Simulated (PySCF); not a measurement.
How long does PBE0 take for C5H11AsO2S?

C5H11AsO2S (SMILES CS(=O)(=O)C1CC[AsH]C1) has 20 atoms, and is taken here as neutral and with spin multiplicity 1. An NMR calculation at the PBE0/pcSseg-1 level (239 basis functions) took 1.8 min in PySCF, on 1 thread of an Arm Neoverse N1. Every run below took under five minutes.

Neighbour distances include: C–As 1.98 Å, S–O 1.46 Å, C–S 1.79 to 1.82 Å, C–C 1.52 to 1.54 Å. NMR calculations, run with PySCF 2.14.0 (with in-house routines). Settings: pcSseg-1 (239 functions); density fitting. Each one ran with 1 thread of an Arm Neoverse N1.

Method    Mean C shielding (ppm)  Mean H shielding (ppm)  HOMO–LUMO gap (eV)  Wall time  Notes
PBE0      144.8                   28.88                   7.67                1.8 min    also field gradients
mPW1PW91  143.8                   28.93                   7.70                1.7 min

No cost ratio is given, since the runs differ in settings.

Each time is the wall time of a single run on a host shared with other jobs, which makes it rough. The results hold for the settings shown, and need not be converged.
